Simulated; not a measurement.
# How long does CCSD(T) take for CH2BeSi?

CH2BeSi (SMILES [BeH][CH]=[Si]) has 5 atoms, and is taken here as neutral and with spin multiplicity 1. A run at the CCSD(T)/def2-TZVPP level (120 basis functions) finished in 17 s, on 1 thread of an Intel Xeon at 2.5 GHz (Skylake/Cascade Lake). Every run below took under a minute.

Neighbour distances: Si–C 1.68 Å, Be–C 1.66 Å, C–H 1.09 Å, Be–H 1.33 Å. Single points, run with an electronic-structure code. Hardware for each run: 1 thread of an Intel Xeon at 2.5 GHz (Skylake/Cascade Lake).

| Method | Basis | Energy (hartree) | Correlation energy (hartree) | HOMO–LUMO gap (eV) | Dipole (D) | Wall time | Notes |
| --- | --- | --- | --- | --- | --- | --- | --- |
| PBE0 | def2-TZVPD (120 functions) | −343.28604 | – | 4.57 | 1.21 | 6.3 s | also forces |
| CCSD(T) | def2-TZVPP (120 functions) | −342.92589 | −0.37827 | – | – | 17 s | 6 frozen orbitals |

No ratio is drawn from the two times, since the runs differ in settings.

Another geometry was used too. Neighbour distances: Si–C 1.76 Å, Be–C 1.67 Å, C–H 1.10 Å, Be–H 1.29 Å. Single point, computed with an electronic-structure code. Settings: def2-SVP (51 functions); no search from other starts. r²SCAN-D4 took 2.1 s on 1 thread of an Intel Xeon at 2.5 GHz (Skylake/Cascade Lake). Result: energy −343.25633 hartree.

The CCSD(T)/def2-TZVPP run was launched with `dft run input.yaml --threads 1 --pin off --max-ram 2610MiB --events-out events.jsonl --progress --plain --runs-dir runs`.

Each time is the wall time of a single run on a host shared with other jobs, which makes it rough. The program was a development build of December 2026, and later builds may differ in speed. Unless noted, its times include a search for a lower state from other starts. Results belong to these settings; their convergence is not shown here.
